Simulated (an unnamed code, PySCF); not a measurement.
# What CCSD(T) cost for C7H8

C7H8 (SMILES C#CC=C(C)C=C) has 15 atoms, and is taken here as neutral and with spin multiplicity 1. A run at the CCSD(T)/def2-SVP level (138 basis functions) finished in 55 s in the unnamed code, on 2 threads of an Arm Neoverse V1.

Neighbour distances: C–C 1.20 to 1.50 Å, C–H 1.05 to 1.09 Å. NMR calculations, run with PySCF 2.14.0 (with in-house routines). Settings: pcSseg-1 (159 functions); density fitting.

| Method | Mean C shielding (ppm) | Mean H shielding (ppm) | HOMO–LUMO gap (eV) | Notes |
| --- | --- | --- | --- | --- |
| LDA | 72.5 | 26.82 | 3.26 | continuum solvent, methanol |
| BHandHLYP | 80.6 | 27.74 | 6.87 | also field gradients |
| PBE0 | 81.1 | 27.52 | 5.05 | also field gradients and fields on a grid |

No ratio to LDA is drawn for BHandHLYP or PBE0, since the runs differ in hardware and settings.

Another geometry was used too. Neighbour distances: C–C 1.22 to 1.50 Å, C–H 1.07 to 1.10 Å. Single points, computed with the unnamed code. Each one ran with 2 threads of an Arm Neoverse V1.

| Method | Basis | Energy (hartree) | Correlation energy (hartree) | Wall time | Notes |
| --- | --- | --- | --- | --- | --- |
| MP2 | def2-TZVPP (329 functions) | −270.85152 | −1.11831 | 20 s | 7 frozen orbitals |
| CCSD(T) | def2-SVP (138 functions) | −270.46075 | −1.02423 | 55 s | 7 frozen orbitals |

No ratio is drawn from the two times, since the runs differ in settings.

Neighbour distances: C–C 1.20 to 1.50 Å, C–H 1.05 to 1.09 Å. Single point, computed with the unnamed code. Settings: def2-SVP (138 functions); no search from other starts. r²SCAN-D4 took 3.6 s on 2 threads of an Arm Neoverse V1. Result: energy −271.08683 hartree, HOMO–LUMO gap 3.51 eV.

The CCSD(T)/def2-SVP run was launched with `dft run input.yaml --threads 2 --pin off --max-ram 5220MiB --events-out events.jsonl --progress --plain --runs-dir runs`.

Each time is the wall time of a single run on a host shared with other jobs, which makes it rough. The unnamed code was a development build of December 2026, and later builds may differ in speed. Unless noted, its times include a search for a lower state from other starts. Results belong to these settings; their convergence is not shown here.
